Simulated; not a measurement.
# How long does CCSD(T) take for ScCl3?

ScCl3 has 4 atoms, and is taken here as neutral and with spin multiplicity 3, which need not be its ground state. A run at the CCSD(T)/def2-SVP level (85 basis functions) took 26 s, on 2 threads of an Arm Neoverse V2. Every run below took under five minutes.

Neighbour distances: Sc–Cl 2.40 Å. Single points, run with an electronic-structure code. Settings: unrestricted; no search from other starts. Each run used 2 threads of an Arm Neoverse V1.

| Method | Basis | Energy (hartree) | Correlation energy (hartree) | Wall time | Notes |
| --- | --- | --- | --- | --- | --- |
| LDA | def2-TZVP (156 functions) | −2135.05543 | – | 3.3 s | started from an earlier run |
| PBE-D4 | def2-TZVP (156 functions) | −2140.68069 | – | 7.0 s | started from an earlier run |
| r²SCAN-D4 | def2-TZVP (156 functions) | −2141.33757 | – | 42 s | started from an earlier run |
| HF | STO-3G (45 functions) | −2116.06249 | – | 0.65 s |  |
| B3LYP-D4 | def2-TZVP (156 functions) | −2141.52306 | – | 17 s | started from an earlier run |
| PBE0-D4 | def2-TZVP (156 functions) | −2140.80542 | – | 14 s | started from an earlier run |
| ωB97M-V | def2-TZVP (156 functions) | −2141.31473 | – | 1.9 min | started from an earlier run |
| RPA@PBE | def2-TZVP (156 functions) | −2139.70704 | −1.38346 | 9.5 s | 20 frozen orbitals; started from an earlier run |

No ratio to PBE-D4/def2-TZVP is drawn for the higher levels, because of a start from an earlier run.

Another geometry was used too. Neighbour distances: Sc–Cl 2.30 to 2.47 Å. Single points, run with an electronic-structure code. Settings: unrestricted. Each run used 2 threads of an Arm Neoverse V2.

| Method | Basis | Energy (hartree) | Correlation energy (hartree) | Wall time | Notes |
| --- | --- | --- | --- | --- | --- |
| MP2 | def2-TZVPP (190 functions) | −2139.26634 | −0.81544 | 48 s | 20 frozen orbitals |
| CCSD(T) | def2-SVP (85 functions) | −2138.52053 | −0.63606 | 26 s | 20 frozen orbitals |

No ratio is drawn from the two times, since the runs differ in settings. The T1 diagnostic reaches 0.057, so coupled cluster is less dependable here than usual.

The CCSD(T)/def2-SVP run was launched with `dft run input.yaml --threads 2 --pin off --max-ram 5220MiB --events-out events.jsonl --progress --plain --runs-dir runs`.

Each time is the wall time of a single run on a host shared with other jobs, which makes it rough. The times of the program are those of a development build of December 2026. Unless noted, its times include a search for a lower state from other starts. Results belong to these settings; their convergence is not shown here.
